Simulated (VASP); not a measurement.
How long does r²SCAN take for Sr4?

The system is a slab of composition Sr4. A run at the r²SCAN level (4 atoms, 5×5×1 k mesh) needed 7.3 min in VASP, with 1 MPI rank on an Intel Xeon.

Starting cell: 4 atoms, edges of 4.270, 4.270 and 30.459 Å, angles of 90°, 90° and 120°. Relaxation of the atoms, computed with VASP 6.6.1. Settings: plane waves to 450 eV with PAW (Sr_sv); a 9×9×1 k mesh; no spin polarisation. PBE took 18 min with 1 MPI rank on an Intel Xeon. Result: no gap.

Another structure of this composition: 4 atoms, edges of 4.310, 4.310 and 24.575 Å, angles of 90°, 90° and 120°. Single point with forces, stress and fields on a grid, computed with VASP 6.6.1. Settings: plane waves to 440 eV with PAW (Sr_sv); a 5×5×1 k mesh; no spin polarisation. r²SCAN took 7.3 min with 1 MPI rank on an Intel Xeon. Result: largest force 0.093 eV/Å.

The time of r²SCAN includes a first step with PBE, which took 80 s.

Each step of the r²SCAN run was launched with:
    mpirun -np 1 vasp_std > vasp.out

Each time is the wall time of a single run on a host shared with other jobs, which makes it rough. The results hold for the settings shown, and need not be converged.
